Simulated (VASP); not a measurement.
# What LDA and r²SCAN cost for Ti5C

The system is a slab of composition Ti5C. A run at the r²SCAN level (6 atoms, 12×12×1 k mesh) took 63 min in VASP, with 1 MPI rank on an Intel Xeon Platinum 8259CL (Cascade Lake).

Cell: 6 atoms, edges of 2.864, 2.864 and 24.491 Å, angles of 90°, 90° and 120°. Single point with forces, stress and fields on a grid, run with VASP 6.6.1. Settings: plane waves to 520 eV with PAW (C, Ti_sv); a 9×9×1 k mesh; no spin polarisation. LDA took 7.6 min with 1 MPI rank on an AMD EPYC 9R45 (Zen 5). Result: no gap, largest force 1.602 eV/Å.

The forces show that the atoms are well away from equilibrium.

Another structure of this composition: 6 atoms, edges of 2.936, 2.936 and 28.272 Å, angles of 90°, 90° and 120°. Single point with forces and stress, run with VASP 6.6.1. Settings: plane waves to 520 eV with PAW (C, Ti_sv); a 12×12×1 k mesh; no spin polarisation. r²SCAN took 63 min with 1 MPI rank on an Intel Xeon Platinum 8259CL (Cascade Lake). Result: no gap, largest force 0.949 eV/Å.

The forces show that the atoms are well away from equilibrium. The time of r²SCAN includes a first step with PBE, which took 11 min.

Each step of the r²SCAN run was launched with `mpirun -np 1 vasp_std > vasp.out`.

Each time is the wall time of a single run on a shared host, where other jobs can slow it. The results hold for the settings shown, and need not be converged.
